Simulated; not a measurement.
# Timings for Hf4Ru2Tl: PBE and r²SCAN

The system is a crystal of composition Hf4Ru2Tl. A run at the r²SCAN level (7 atoms, 8×8×8 k mesh) needed 32 s, on 1 thread of an AMD EPYC 9R45 (Zen 5). Every run below took under five minutes.

Starting cell: 7 atoms, space group I4/mmm, edges of 5.761 Å, angles of 105.8°, 105.8° and 117°, 20.75 Å³ per atom. Relaxation of cell and atoms, run with an electronic-structure code. Settings: plane waves to 420 eV with PAW; an 8×8×8 k mesh; no spin polarisation. PBE took 74 s on 1 thread of an AMD EPYC 9R45 (Zen 5). Result: relaxed volume 20.73 Å³/atom, no gap.

Another cell: 7 atoms, space group I4/mmm, edges of 5.759 Å, angles of 105.8°, 105.8° and 117.1°, 20.73 Å³ per atom. Single point with forces and stress, computed with an electronic-structure code. Settings: plane waves to 500 eV with PAW; an 8×8×8 k mesh; no spin polarisation. r²SCAN took 32 s on 1 thread of an AMD EPYC 9R45 (Zen 5). Result: no gap, pressure −2.4 GPa, largest force 0.167 eV/Å.

The r²SCAN run was launched with `dft run input.yaml --threads 1 --pin off --max-ram 2560MiB --backend cpu --events-out ev --progress --plain --runs-dir out`.

Times are wall-clock times, each measured once on a host shared with other jobs, which makes it rough. The program was a development build of December 2026, and later builds may differ in speed. The results hold for the settings shown, and need not be converged.
